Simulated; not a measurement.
# Timings for AlN2: PBE, CCSD(T) and more

AlN2 has 3 atoms, and is taken here with a charge of +1 and with spin multiplicity 5, which need not be its ground state. A run at the CCSD(T)/def2-QZVPP level (184 basis functions) needed 1.9 min, on 4 threads of an Intel Xeon 6975P-C (Granite Rapids). Every run below took under five minutes.

Neighbour distances: Al–N 1.79 Å, N–N 1.14 Å. Single points, computed with an electronic-structure code.

| Method | Basis | Energy (hartree) | Correlation energy (hartree) | Wall time | Hardware | Notes |
| --- | --- | --- | --- | --- | --- | --- |
| PBE | cc-pVDZ (46 functions) | −351.09773 | – | 3.8 s | 1 thread, Arm Neoverse N1 | unrestricted |
| r²SCAN | cc-pVDZ (46 functions) | −351.27944 | – | 4.4 s | 1 thread, Arm Neoverse N1 | unrestricted |
| HF | cc-pVDZ (46 functions) | −350.31982 | – | 2.4 s | 1 thread, Arm Neoverse N1 | unrestricted |
| B3LYP | cc-pVDZ (46 functions) | −351.35924 | – | 3.5 s | 1 thread, Arm Neoverse N1 | unrestricted |
| PBE0 | cc-pVDZ (46 functions) | −351.11288 | – | 2.8 s | 1 thread, Arm Neoverse N1 | unrestricted |
| ωB97M-V | cc-pVDZ (46 functions) | −351.29382 | – | 14 s | 1 thread, Arm Neoverse N1 | unrestricted |
| B2PLYP | cc-pVDZ (46 functions) | −351.12719 | – | 10 s | 1 thread, Arm Neoverse N1 | 7 frozen orbitals; unrestricted |
| MP2 | cc-pVDZ (46 functions) | −350.56860 | −0.26458 | 11 s | 1 thread, Arm Neoverse N1 | 7 frozen orbitals; restricted open-shell; also forces |
| RPA@PBE | cc-pVDZ (46 functions) | −350.76565 | −0.48704 | 7.0 s | 1 thread, Arm Neoverse N1 | 7 frozen orbitals; unrestricted |
| CCSD(T) | cc-pVDZ (46 functions) | −350.62579 | −0.30597 | 15 s | 1 thread, Arm Neoverse N1 | 7 frozen orbitals; unrestricted |
| CCSD(T) | cc-pVTZ (94 functions) | −350.73794 | −0.37640 | 22 s | 1 × NVIDIA H100 + 2 threads, AMD EPYC 7R13 (Zen 3) | 7 frozen orbitals; unrestricted; also forces |
| CCSD(T) | def2-QZVPP (184 functions) | −350.77342 | −0.39899 | 1.9 min | 4 threads, Intel Xeon 6975P-C (Granite Rapids) | 7 frozen orbitals; unrestricted |
| CCSDT(Q) | cc-pVDZ (46 functions) | −350.62911 | −0.30928 | 63 s | 1 thread, Arm Neoverse N1 | 7 frozen orbitals; unrestricted |

No ratio to PBE/cc-pVDZ is drawn for the higher levels, because of different hardware or settings or searches for a lower state. Some correlated runs don't start from the lowest Hartree–Fock determinant. CCSDT(Q)/cc-pVDZ lies 3.32 millihartree below CCSD(T)/cc-pVDZ. The T1 diagnostic reaches 0.047, so coupled cluster is less dependable here than usual.

The CCSD(T)/def2-QZVPP run was launched with `dft run in.yaml --threads 4 --pin off --events-out ev --progress --plain --max-ram 9574MiB`.

Times are wall-clock times, each measured once on a host shared with other jobs, which makes it rough. Other jobs may have used the GPU too. The times of the program are those of a development build of December 2026. Unless noted, its times include a search for a lower state from other starts. The results hold for the settings shown, and need not be converged.
